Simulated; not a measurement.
# Timings for As3P2: PBE, CCSD(T) and more

As3P2 has 5 atoms, and is taken here with a charge of +1 and with spin multiplicity 1. A run at the CCSD(T)/def2-SVP level (132 basis functions) finished in 16 s, on 4 threads of an Arm Neoverse V1, building on an earlier run. Every run below took under a minute.

Neighbour distances: As–As 2.45 Å, As–P 2.34 to 2.54 Å, P–P 2.34 Å. Single points, run with an electronic-structure code. Settings: no search from other starts; started from an earlier run. Each one ran with 4 threads of an Arm Neoverse V1.

| Method | Basis | Energy (hartree) | Correlation energy (hartree) | HOMO–LUMO gap (eV) | Wall time | Notes |
| --- | --- | --- | --- | --- | --- | --- |
| PBE-D4 | def2-TZVP (218 functions) | −7388.89680 | – | 2.32 | 3.6 s | also forces |
| r²SCAN-D4 | def2-TZVP (218 functions) | −7390.10188 | – | 2.53 | 8.0 s |  |
| HF | def2-TZVP (218 functions) | −7383.89714 | – | 8.93 | 8.0 s |  |
| HSE06-D4 | def2-TZVP (218 functions) | −7389.11425 | – | 3.19 | 7.5 s |  |
| PBE0-D4 | def2-TZVP (218 functions) | −7389.12116 | – | 3.93 | 9.0 s |  |
| CCSD(T) | def2-SVP (132 functions) | −7383.76161 | −0.95353 | – | 16 s | 37 frozen orbitals |

No ratio to PBE-D4/def2-TZVP is drawn for the higher levels, since the runs differ in settings.

The CCSD(T)/def2-SVP run was launched with `dft run in.yaml --threads 4 --pin off --events-out ev --progress --plain --max-ram 8704MiB`.

Times are wall-clock times, each measured once on a host shared with other jobs, which makes it rough. The program was a development build of December 2026, and later builds may differ in speed. Results belong to these settings; their convergence is not shown here.
